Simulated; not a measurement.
# Timings for BH2TeF: PBE, CCSD(T) and more

BH2TeF has 5 atoms, and is taken here as neutral and with spin multiplicity 1. A run at the CCSD(T)/def2-TZVPP level (140 basis functions) finished in 33 s, on 2 threads of an Intel Xeon Platinum 8259CL (Cascade Lake). Every run below took under a minute.

Neighbour distances: Te–F 1.91 Å, B–Te 2.07 Å, B–H 1.19 Å. Single points, computed with an electronic-structure code. Settings: def2-TZVPP (140 functions); core potential. Each run used 2 threads of an Intel Xeon Platinum 8259CL (Cascade Lake).

| Method | Energy (hartree) | Correlation energy (hartree) | HOMO–LUMO gap (eV) | Wall time | Notes |
| --- | --- | --- | --- | --- | --- |
| PBE-D4 | −393.82471 | – | – | 1.9 s |  |
| r²SCAN-D4 | −394.01106 | – | – | 3.0 s |  |
| B3LYP-D4 | −394.06831 | – | – | 2.3 s |  |
| PBE0-D4 | −393.84348 | – | 5.07 | 2.4 s |  |
| ωB97M-V | −393.89337 | – | – | 7.0 s |  |
| CCSD(T) | −393.16230 | −0.83115 | – | 33 s | 6 frozen orbitals |

On like hardware and at like settings, r²SCAN-D4 took about 1.6 times as long as PBE-D4, ωB97M-V about 3.8 times and CCSD(T) about 18 times.

The CCSD(T) run was launched with `dft run in.yaml --threads 2 --pin off --events-out ev --progress --plain --max-ram 4352MiB`.

Each time is the wall time of a single run on a shared host, where other jobs can slow it. The program was a development build of December 2026, and later builds may differ in speed. Unless noted, its times include a search for a lower state from other starts. Results belong to these settings; their convergence is not shown here.
